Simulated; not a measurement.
# The cost of calculations on CH4BrInO

CH4BrInO has 8 atoms, and is taken here with a charge of −1 and with spin multiplicity 2. A run at the B2GP-PLYP/def2-SVPD level (148 basis functions) needed 90 s, on 2 threads of an AMD EPYC 7R13 (Zen 3). Every run below took under five minutes.

Neighbour distances include: In–Br 2.49 Å, In–O 1.98 Å, In–C 2.12 Å, O–H 0.96 Å. Single points with forces, run with an electronic-structure code. Settings: def2-SVPD (148 functions); core potential. Each run used 2 threads of an AMD EPYC 7R13 (Zen 3).

| Method | Energy (hartree) | Wall time | Notes |
| --- | --- | --- | --- |
| B97 | −2879.56560 | 29 s | restricted open-shell |
| B2GP-PLYP | −2878.69282 | 90 s | 15 frozen orbitals; unrestricted |

No ratio is drawn from the two times, since the runs differ in settings.

The B2GP-PLYP run was launched with `dft run in.yaml --threads 2 --pin off --events-out ev --progress --plain --max-ram 22528MiB --backend cpu`.

Times are wall-clock times, each measured once on a host shared with other jobs, which makes it rough. The times of the program are those of a development build of December 2026. Unless noted, its times include a search for a lower state from other starts. The results hold for the settings shown, and need not be converged.
